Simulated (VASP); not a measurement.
# How long does r²SCAN take for Cs2ThBr6?

The system is a crystal of composition Cs2ThBr6. A run at the r²SCAN level (9 atoms, 4×4×4 k mesh) finished in 59 min in VASP, with 1 MPI rank on an AMD EPYC (Zen 5).

Cell: 9 atoms, space group P-3m1, edges of 7.977, 7.977 and 6.326 Å, angles of 90°, 90° and 120°, 38.73 Å³ per atom. Single point with forces and stress, run with VASP 6.6.1. Settings: plane waves to 500 eV with PAW (Br, Cs_sv, Th); a 4×4×4 k mesh; no spin polarisation. PBE took 5.0 min with 1 MPI rank on an AMD EPYC (Zen 5). Result: gap 3.34 eV, pressure −0.9 GPa, largest force 0.924 eV/Å.

The forces show that the atoms are well away from equilibrium.

Another cell: 9 atoms, space group P-3m1, edges of 7.966, 7.966 and 6.317 Å, angles of 90°, 90° and 120°, 38.57 Å³ per atom. Single point with forces, stress and fields on a grid, run with VASP 6.6.1. Settings: plane waves to 800 eV with PAW (Br, Cs_sv, Th); a 4×4×4 k mesh; no spin polarisation. r²SCAN took 59 min with 1 MPI rank on an AMD EPYC (Zen 5). Result: gap 3.73 eV, pressure −1.5 GPa, largest force 0.945 eV/Å.

The forces show that the atoms are well away from equilibrium. The time of r²SCAN includes a first step with PBE, which took 13 min.

Each step of the r²SCAN run was launched with `mpirun -np 1 vasp_std > vasp.out`.

Each time is the wall time of a single run on a shared host, where other jobs can slow it. Gaps are read on the k mesh, which can miss the band edges. The results hold for the settings shown, and need not be converged.
